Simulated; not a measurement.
# Os3Pd at 2 levels of theory: results, times and hardware

The system is a crystal of composition Os3Pd. A run at the r²SCAN level (4 atoms, 12×12×4 k mesh) needed 29 s, on 1 thread of an Arm Neoverse V1. Every run below took under five minutes.

Cell: 4 atoms, space group P-6m2, edges of 2.756, 2.756 and 8.834 Å, angles of 90°, 90° and 120°, 14.53 Å³ per atom. Single points with forces and stress, run with an electronic-structure code. Settings: a 12×12×4 k mesh; no spin polarisation. Each run used 1 thread of an Arm Neoverse V1.
- PBE (plane waves to 420 eV with PAW; also bands on a path, DOS, Bader charges, populations and fields on a grid): 68 s; no gap, pressure 0.0 GPa, largest force 0.000 eV/Å
- r²SCAN (plane waves to 500 eV with PAW): 29 s; no gap, pressure −6.9 GPa, largest force 0.193 eV/Å

No cost ratio is given, since the runs differ in settings.

The r²SCAN run was launched with `dft run input.yaml --threads 1 --pin off --max-ram 2560MiB --backend cpu --events-out ev --progress --plain --runs-dir out`.

Each time is the wall time of a single run on a host shared with other jobs, which makes it rough. The times of the program are those of a development build of December 2026. The results hold for the settings shown, and need not be converged.
